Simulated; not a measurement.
# Si32C31Sb at 2 levels of theory: results, times and hardware

The system is a supercell of composition Si32C31Sb with a charge of +1 per cell. A run at the HSE06 level (64 atoms, 1×1×1 shifted k mesh) finished in 15 s, on one NVIDIA GB300 GPU and 8 threads of an Arm Neoverse V2. Every run below took under a minute.

Cell: 64 atoms, edges of 8.714 Å, angles of 90°, 10.34 Å³ per atom. Single point with forces, populations and analysis of states, computed with an electronic-structure code. Settings: plane waves to 420 eV with PAW; a 1×1×1 shifted k mesh; no spin polarisation; symmetry off. HSE06 took 15 s on one NVIDIA GB300 GPU and 8 threads of an Arm Neoverse V2. Result: largest force 0.268 eV/Å.

At one k point in this cell, the results of HSE06 may be off.

Starting cell: 64 atoms, edges of 8.714 Å, angles of 90°, 10.34 Å³ per atom. Its atoms' positions may differ from those above. Relaxation of the atoms, computed with an electronic-structure code. Further output: populations. Settings: plane waves to 420 eV with PAW; a 1×1×1 shifted k mesh; no spin polarisation; symmetry off. PBEsol took 6.9 s on one NVIDIA GB300 GPU and 8 threads of an Arm Neoverse V2. Result: gap 1.55 eV.

Each time is the wall time of a single run on a host shared with other jobs, which makes it rough. Other jobs may have used the GPU too. The program was a development build of December 2026, and later builds may differ in speed. Gaps lie between the cell's highest filled and lowest empty level on the k mesh. The 1×1×1 mesh is coarse, and a denser one would cost more. Results belong to these settings; their convergence is not shown here.
